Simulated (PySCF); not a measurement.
# How long does B3LYP take for C5H5F3Si?

C5H5F3Si (SMILES FC(F)(F)C1=C[SiH2]C=C1) has 14 atoms, and is taken here as neutral and with spin multiplicity 1. An NMR calculation at the B3LYP/pcSseg-1 level (185 basis functions) finished in 22 s in PySCF, on 1 thread of an Arm Neoverse V2. Every run below took under a minute.

Neighbour distances include: Si–C 1.87 to 1.88 Å, C–F 1.33 to 1.34 Å, C–C 1.35 to 1.50 Å, Si–H 1.49 Å. NMR calculations, run with PySCF 2.14.0 (with in-house routines). Settings: pcSseg-1 (185 functions); density fitting. Each one ran with 1 thread of an Arm Neoverse V2.
- B3LYP: 22 s; mean C shielding 36.3 ppm, mean H shielding 25.48 ppm, HOMO–LUMO gap 4.91 eV
- PBE0 (continuum solvent, acetonitrile): 21 s; mean C shielding 41.3 ppm, mean H shielding 25.05 ppm, HOMO–LUMO gap 5.32 eV

No ratio is drawn from the two times, since the runs differ in settings.

Times are wall-clock times, each measured once on a shared host, where other jobs can slow it. Results belong to these settings; their convergence is not shown here.
